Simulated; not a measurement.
How long does HSE06 take for Al32P33?

The system is a supercell of composition Al32P33 with a charge of +1 per cell. A run at the HSE06 level (65 atoms, 1×1×1 shifted k mesh) needed 3.0 min, on 7 threads of an Arm Neoverse V2.

Starting cell: 65 atoms, edges of 10.940 Å, angles of 90°, 20.14 Å³ per atom. Relaxation of the atoms, run with an electronic-structure code. Further output: populations. Settings: plane waves to 420 eV with PAW; a 1×1×1 shifted k mesh; no spin polarisation; symmetry off. PBEsol took 67 s on 7 threads of an Arm Neoverse V2. Result: gap 0.84 eV.

Cell: 65 atoms, edges of 10.940 Å, angles of 90°, 20.14 Å³ per atom. Its atoms' positions may differ from those above. Single point with forces, populations and analysis of states, computed with an electronic-structure code. Settings: plane waves to 420 eV with PAW; a 1×1×1 shifted k mesh; no spin polarisation; symmetry off. HSE06 took 3.0 min on 7 threads of an Arm Neoverse V2. Result: gap 1.46 eV, largest force 0.343 eV/Å.

The HSE06 run was launched with:
    dft run in.yaml --threads 7 --pin off --max-ram 13300MiB --runs-dir r --events-out ev --progress --plain

Times are wall-clock times, each measured once on a shared host, where other jobs can slow it. The program was a development build of December 2026, and later builds may differ in speed. Gaps lie between the cell's highest filled and lowest empty level on the k mesh. Results belong to these settings; their convergence is not shown here.
